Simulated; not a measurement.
# KAu2P2: results and run times by method

The system is a crystal of composition KAu2P2. A relaxation of cell and atoms at the r²SCAN level (5 atoms, 6×6×6 k mesh) took 23 s, on 1 thread of an AMD EPYC 9R45 (Zen 5).

Starting cell: 5 atoms, space group I4/mmm, edges of 5.962 Å, angles of 138.7°, 138.7° and 59.8°, 18.29 Å³ per atom. Relaxation of cell and atoms, computed with an electronic-structure code. Settings: plane waves to 500 eV with PAW; a 6×6×6 k mesh; no spin polarisation. r²SCAN took 23 s on 1 thread of an AMD EPYC 9R45 (Zen 5). Result: relaxed volume 19.77 Å³/atom, no gap.

Starting cell: 5 atoms, space group I4/mmm, edges of 5.822 Å, angles of 135.4°, 135.4° and 65°, 19.20 Å³ per atom. Relaxation of cell and atoms, computed with an electronic-structure code. Settings: plane waves to 420 eV with PAW; a 12×12×12 k mesh; no spin polarisation. PBEsol took 2.7 min on 1 thread of an Arm Neoverse V1. Result: relaxed volume 19.22 Å³/atom, no gap.

The r²SCAN run was launched with `dft run input.yaml --threads 1 --pin off --max-ram 2560MiB --backend cpu --events-out ev --progress --plain --runs-dir out`.

Each time is the wall time of a single run on a shared host, where other jobs can slow it. The times of the program are those of a development build of December 2026. The results hold for the settings shown, and need not be converged.
